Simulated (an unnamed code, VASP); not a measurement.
# La3AlN4 at 4 levels of theory: results, times and hardware

The system is a crystal of composition La3AlN4. A run at the HSE06 level (8 atoms, 4×4×2 k mesh) needed 96 s in the unnamed code, on 4 threads of an Intel Xeon 6975P-C (Granite Rapids).

Cell: 8 atoms, space group Pm, edges of 5.767, 3.750 and 6.876 Å, angles of 90°, 88.5° and 90°, 18.58 Å³ per atom. Single points with forces, stress and bands on a path, computed with the unnamed code. Settings: no spin polarisation. Each one ran with 4 threads of an Intel Xeon 6975P-C (Granite Rapids).

| Method | Basis | k mesh | Gap (eV) | Pressure (GPa) | Largest force (eV/Å) | Wall time | Notes |
| --- | --- | --- | --- | --- | --- | --- | --- |
| PBE | PAW, 420 eV | 4×8×4 | 0.74 | 1.1 | 0.208 | 7.8 s | also fields on a grid |
| r²SCAN | PAW, 500 eV | 4×8×4 | 1.04 | 0.0 | 0.004 | 12 s | also fields on a grid |
| HSE06 | PAW, 420 eV | 4×4×2 | 1.68 | −0.8 | 0.201 | 96 s |  |
| PBE0 | PAW, 420 eV | 4×4×2 | 2.37 | −0.7 | 0.194 | 86 s |  |

No ratio to PBE is drawn for r²SCAN, HSE06 or PBE0, since the runs differ in settings.

The cell is the same as above. Single points with forces, stress and fields on a grid, computed with VASP 6.6.1. Settings: plane waves to 520 eV with PAW (Al, La, N); no spin polarisation.

| Method | k mesh | Gap (eV) | Pressure (GPa) | Largest force (eV/Å) |
| --- | --- | --- | --- | --- |
| PBE | 4×8×4 | 0.75 | 0.9 | 0.218 |
| r²SCAN | 4×6×4 | 1.06 | −0.3 | 0.024 |
| HSE06 | 4×4×2 | 1.69 | −0.9 | 0.213 |

Starting cell: 8 atoms, space group Pm, edges of 5.789, 3.788 and 6.870 Å, angles of 90°, 88.8° and 90°, 18.83 Å³ per atom. Relaxation of cell and atoms, computed with the unnamed code. Further output: fields on a grid. Settings: plane waves to 500 eV with PAW; a 4×6×4 k mesh; no spin polarisation. r²SCAN took 51 s on 4 threads of an Intel Xeon 6975P-C (Granite Rapids). Result: relaxed volume 18.58 Å³/atom, gap 1.04 eV.

The HSE06 (unnamed code) run was launched with `dft run input.yaml --threads 4 --pin off --max-ram 6451MiB --backend cpu --events-out ev --progress --plain --runs-dir out`.

Each time is the wall time of a single run on a shared host, where other jobs can slow it. The unnamed code was a development build of December 2026, and later builds may differ in speed. Gaps are read on the k mesh, which can miss the band edges. The results hold for the settings shown, and need not be converged.
